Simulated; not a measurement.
# What LDA and CCSD(T) cost for C4H5N

C4H5N (SMILES C=C1CC1=N) has 10 atoms, and is taken here as neutral and with spin multiplicity 1. A run at the CCSD(T)/def2-TZVPP level (225 basis functions) finished in 1.9 min, on 2 threads of an Arm Neoverse V2.

Neighbour distances: C–N 1.26 Å, C–C 1.32 to 1.50 Å, N–H 1.02 Å, C–H 1.08 to 1.09 Å. Single points, run with an electronic-structure code. Each run used 2 threads of an Arm Neoverse V2.

| Method | Basis | Energy (hartree) | Correlation energy (hartree) | HOMO–LUMO gap (eV) | Dipole (D) | Wall time | Notes |
| --- | --- | --- | --- | --- | --- | --- | --- |
| LDA | def2-TZVPP (225 functions) | −208.27056 | – | 3.09 | – | 1.4 s |  |
| BLYP-D4 | def2-TZVPP (225 functions) | −210.09458 | – | 3.25 | – | 2.3 s |  |
| B97M-V | def2-TZVPP (225 functions) | −210.15756 | – | 3.88 | – | 9.5 s |  |
| r²SCAN-D4 | def2-TZVPP (225 functions) | −210.03433 | – | 3.61 | 2.24 | 5.0 s | also forces |
| CAM-B3LYP-D4 | def2-TZVPP (225 functions) | −210.04662 | – | 8.11 | – | 3.1 s |  |
| HSE06-D4 | def2-TZVPP (225 functions) | −209.89774 | – | 4.78 | – | 3.2 s |  |
| PBE0-D4 | def2-TZVPP (225 functions) | −209.90984 | – | 5.56 | – | 2.7 s |  |
| PBE-QIDH | def2-TZVPP (225 functions) | −209.86250 | – | – | – | 6.5 s | 5 frozen orbitals |
| MP2 | def2-QZVPP (435 functions) | −209.69372 | −0.88711 | – | – | 25 s | 5 frozen orbitals |
| RPA@PBE | def2-TZVPP (225 functions) | −210.08729 | −1.33866 | – | – | 5.5 s | 5 frozen orbitals |
| CCSD(T) | def2-TZVPP (225 functions) | −209.70142 | −0.90378 | – | – | 1.9 min | 5 frozen orbitals |

With matching settings and hardware, PBE-QIDH/def2-TZVPP took about 4.8 times as long as LDA/def2-TZVPP, RPA@PBE/def2-TZVPP about 4.1 times and CCSD(T)/def2-TZVPP about 84 times. No ratio to LDA/def2-TZVPP is drawn for r²SCAN-D4/def2-TZVPP or MP2/def2-QZVPP, since the runs differ in settings.

The CCSD(T)/def2-TZVPP run was launched with `dft run in.yaml --threads 2 --pin off --events-out ev --progress --plain --max-ram 4352MiB`.

Each time is the wall time of a single run on a host shared with other jobs, which makes it rough. The program was a development build of December 2026, and later builds may differ in speed. Unless noted, its times include a search for a lower state from other starts. Results belong to these settings; their convergence is not shown here.
